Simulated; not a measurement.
Timings for Cu2Cl4: PBE, CCSD(T) and more

Cu2Cl4 has 6 atoms, and is taken here as neutral and with spin multiplicity 5, which need not be its ground state. A run at the CCSD(T)/def2-SVP level (134 basis functions) took 2.2 min, on 4 threads of an Arm Neoverse V2, building on an earlier run.

Neighbour distances: Cu–Cu 2.39 Å, Cu–Cl 2.16 to 2.40 Å. Single points, run with an electronic-structure code. Settings: unrestricted; no search from other starts; started from an earlier run. Each one ran with 4 threads of an Arm Neoverse V2.

Method        Basis                      Energy (hartree)  Correlation energy (hartree)  Wall time  Notes
PBE-D4        def2-TZVP (238 functions)  −5120.70628       –                             12 s
r²SCAN-D4     def2-TZVP (238 functions)  −5121.79154       –                             30 s
CAM-B3LYP-D4  def2-TZVP (238 functions)  −5122.13327       –                             54 s
PBE0-D4       def2-TZVP (238 functions)  −5120.79248       –                             1.7 min
ωB97M-V       def2-TZVP (238 functions)  −5121.58555       –                             2.9 min
MP2           def2-TZVP (238 functions)  −5117.36557       −1.39214                      52 s       38 frozen orbitals
CCSD(T)       def2-SVP (134 functions)   −5115.93537       −1.05432                      2.2 min    38 frozen orbitals

No ratio to PBE-D4/def2-TZVP is drawn for the higher levels, because of different settings or a start from an earlier run. The T1 diagnostic reaches 0.058, so coupled cluster is less dependable here than usual.

The CCSD(T)/def2-SVP run was launched with:
    dft run in.yaml --threads 4 --pin off --events-out ev --progress --plain --max-ram 4787MiB

Each time is the wall time of a single run on a shared host, where other jobs can slow it. The program was a development build of December 2026, and later builds may differ in speed. The results hold for the settings shown, and need not be converged.
